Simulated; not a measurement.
# The cost of calculations on Al16NO24

The system is a supercell of composition Al16NO24 with a charge of −1 per cell. A run at the HSE06 level (41 atoms, 1×1×1 shifted k mesh) took 17 s, on 8 threads of an Arm Neoverse V2. Every run below took under a minute.

Cell: 41 atoms, edges of 5.181, 10.361 and 10.361 Å, angles of 55.3°, 8.54 Å³ per atom. Single points with forces, run with an electronic-structure code. Settings: no spin polarisation. Hardware for each run: 8 threads of an Arm Neoverse V2.

| Method | Basis | k mesh | Gap (eV) | Largest force (eV/Å) | Wall time |
| --- | --- | --- | --- | --- | --- |
| LDA | PAW (an earlier set), 420 eV | 1×1×1 shifted | 4.64 | 0.505 | 1.4 s |
| PBE | PAW (an earlier set), 420 eV | 2×2×2 shifted | 4.71 | 0.029 | 3.7 s |
| r²SCAN | PAW (an earlier set), 500 eV | 1×1×1 shifted | 5.46 | 0.229 | 3.0 s |
| HSE06 | PAW (an earlier set), 420 eV | 1×1×1 shifted | 6.52 | 0.801 | 17 s |

At the same numerical settings on the same kind of machine, HSE06 took about 12 times as long as LDA. No ratio to LDA is drawn for r²SCAN, since the runs differ in settings. The gap is 1.88 eV wider with HSE06 than with LDA.

Another structure of this composition: 41 atoms, edges of 5.139, 10.279 and 10.279 Å, angles of 55.3°, 8.35 Å³ per atom. Single points with forces, populations and analysis of states, computed with an electronic-structure code. Settings: a 1×1×1 shifted k mesh; no spin polarisation; symmetry off. Each one ran with one NVIDIA H100 GPU and 4 threads of an AMD EPYC 7R13 (Zen 3).

| Method | Basis | Gap (eV) | Largest force (eV/Å) | Wall time |
| --- | --- | --- | --- | --- |
| r²SCAN | PAW, 500 eV | 4.31 | 0.361 | 4.1 s |
| HSE06 | PAW, 420 eV | 5.84 | 1.251 | 10 s |

No ratio is drawn from the two times, since the runs differ in settings.

The HSE06 (CPU) run was launched with `dft run input.yaml --threads 8 --pin off --max-ram 19783MiB --backend cpu --events-out ev --progress --plain --runs-dir out`.

Times are wall-clock times, each measured once on a host shared with other jobs, which makes it rough. Other jobs may have used the GPU too. The times of the program are those of a development build of December 2026. Gaps lie between the cell's highest filled and lowest empty level on the k mesh. The 1×1×1 and 2×2×2 meshes are coarse, and a denser one would cost more. Results belong to these settings; their convergence is not shown here.
